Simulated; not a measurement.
# What r²SCAN and CCSD(T) cost for C4HClF2O

C4HClF2O (SMILES Fc1coc(Cl)c1F) has 9 atoms, and is taken here as neutral and with spin multiplicity 1. A run at the CCSD(T)/def2-SVP level (121 basis functions) took 56 s, on 2 threads of an Arm Neoverse N1. Every run below took under a minute.

Neighbour distances include: C–Cl 1.70 Å, C–F 1.32 Å, C–O 1.35 to 1.36 Å, C–C 1.36 to 1.43 Å. Single points, run with an electronic-structure code. Each run used 2 threads of an Arm Neoverse N1.

| Method | Basis | Energy (hartree) | Correlation energy (hartree) | Wall time | Notes |
| --- | --- | --- | --- | --- | --- |
| MP2 | def2-TZVPP (273 functions) | −886.92705 | −1.52491 | 21 s | 12 frozen orbitals |
| CCSD(T) | def2-SVP (121 functions) | −885.98417 | −1.25577 | 56 s | 12 frozen orbitals |

No ratio is drawn from the two times, since the runs differ in settings.

Another geometry was used too. Neighbour distances include: C–Cl 1.70 Å, C–F 1.33 Å, C–O 1.34 to 1.35 Å, C–C 1.36 to 1.42 Å. Single point, run with an electronic-structure code. Settings: def2-SVP (121 functions); no search from other starts. r²SCAN-D4 took 4.8 s on 2 threads of an Arm Neoverse N1. Result: energy −887.36955 hartree.

The CCSD(T)/def2-SVP run was launched with `dft run input.yaml --threads 2 --pin off --max-ram 4350MiB --events-out events.jsonl --progress --plain --runs-dir runs`.

Each time is the wall time of a single run on a shared host, where other jobs can slow it. The times of the program are those of a development build of December 2026. Unless noted, its times include a search for a lower state from other starts. The results hold for the settings shown, and need not be converged.
